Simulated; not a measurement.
# How long does CCSD(T) take for CBrF2?

CBrF2 has 4 atoms, and is taken here with a charge of +1 and with spin multiplicity 1. A run at the CCSD(T)/def2-TZVPP level (141 basis functions) finished in 19 s, on 2 threads of an Arm Neoverse V2. Every run below took under a minute.

Neighbour distances: Br–F 1.75 Å, C–Br 1.84 Å, C–F 1.21 Å. Single points, computed with an electronic-structure code. Settings: def2-TZVPP (141 functions). Hardware for each run: 2 threads of an Arm Neoverse V2.
- PBE-D4: 1.4 s; energy −2810.92971 hartree
- r²SCAN-D4: 3.4 s; energy −2811.41013 hartree
- B3LYP-D4: 2.0 s; energy −2811.54800 hartree
- PBE0-D4: 2.0 s; energy −2810.98546 hartree, HOMO–LUMO gap 5.70 eV
- ωB97M-V: 6.5 s; energy −2811.30926 hartree
- CCSD(T) (12 frozen orbitals): 19 s; energy −2809.68499 hartree, correlation energy −0.97817 hartree

At the same numerical settings on the same kind of machine, r²SCAN-D4 took about 2.4 times as long as PBE-D4, ωB97M-V about 4.5 times and CCSD(T) about 13 times.

The CCSD(T) run was launched with `dft run in.yaml --threads 2 --pin off --events-out ev --progress --plain --max-ram 4352MiB`.

Each time is the wall time of a single run on a shared host, where other jobs can slow it. The times of the program are those of a development build of December 2026. Unless noted, its times include a search for a lower state from other starts. The results hold for the settings shown, and need not be converged.
